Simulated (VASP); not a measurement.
# What LDA and r²SCAN cost for MgLa3

The system is a crystal of composition MgLa3. A run at the r²SCAN level (4 atoms, 4×4×4 k mesh) finished in 8.2 min in VASP, with 1 MPI rank on an Intel Xeon.

Starting cell: 4 atoms, space group Pm-3m, edges of 5.139 Å, angles of 90°, 33.93 Å³ per atom. Relaxations of cell and atoms, run with VASP 6.6.1. Settings: plane waves to 600 eV with PAW (La, Mg); a 4×4×4 k mesh; no spin polarisation. Hardware for each run: 1 MPI rank on an Intel Xeon (Emerald Rapids).

| Method | Relaxed volume (Å³/atom) | Gap (eV) | Wall time |
| --- | --- | --- | --- |
| LDA | 30.11 | none | 4.0 min |
| PBEsol | 31.56 | none | 2.0 min |

No cost ratio is given, because of possibly different numbers of steps.

Another cell: 4 atoms, space group Pm-3m, edges of 6.049 Å, angles of 90°, 55.33 Å³ per atom. Single point with fields on a grid, computed with VASP 6.6.1. Settings: plane waves to 660 eV with PAW (La, Mg); a 4×4×4 k mesh; no spin polarisation. r²SCAN took 8.2 min with 1 MPI rank on an Intel Xeon. Result: no gap, pressure 0.0 GPa.

The time of r²SCAN includes a first step with PBE, which took 1.8 min.

Each step of the r²SCAN run was launched with `mpirun -np 1 vasp_std > vasp.out`.

Each time is the wall time of a single run on a host shared with other jobs, which makes it rough. The results hold for the settings shown, and need not be converged.
